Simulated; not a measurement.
# C3H10AlNO: results and run times by method

C3H10AlNO (SMILES CO[CH2][Al]([CH3])[NH2]) has 16 atoms, and is taken here as neutral and with spin multiplicity 1. A run at the CCSD(T)/def2-SVP level (138 basis functions) finished in 26 s, on 2 threads of an Intel Xeon Platinum 8375C (Ice Lake). Every run below took under a minute.

Neighbour distances include: Al–N 1.78 Å, Al–C 1.96 to 2.00 Å, C–O 1.39 to 1.43 Å, N–H 1.02 Å. Single points, computed with an electronic-structure code. Hardware for each run: 2 threads of an Intel Xeon Platinum 8375C (Ice Lake).

| Method | Basis | Energy (hartree) | Correlation energy (hartree) | Wall time | Notes |
| --- | --- | --- | --- | --- | --- |
| MP2 | def2-TZVPP (337 functions) | −491.84684 | −1.06231 | 12 s | 10 frozen orbitals |
| CCSD(T) | def2-SVP (138 functions) | −491.35127 | −0.94275 | 26 s | 10 frozen orbitals |

No cost ratio is given, since the runs differ in settings.

Another geometry was used too. Neighbour distances include: Al–N 1.78 Å, Al–C 1.99 to 2.03 Å, C–O 1.38 to 1.44 Å, N–H 1.01 Å. Single point, computed with an electronic-structure code. Settings: def2-SVP (138 functions); no search from other starts. r²SCAN-D4 took 2.4 s on 2 threads of an Intel Xeon Platinum 8375C (Ice Lake). Result: energy −492.32070 hartree, HOMO–LUMO gap 4.94 eV.

The CCSD(T)/def2-SVP run was launched with `dft run input.yaml --threads 2 --pin off --max-ram 5220MiB --events-out events.jsonl --progress --plain --runs-dir runs`.

Times are wall-clock times, each measured once on a host shared with other jobs, which makes it rough. The times of the program are those of a development build of December 2026. Unless noted, its times include a search for a lower state from other starts. The results hold for the settings shown, and need not be converged.
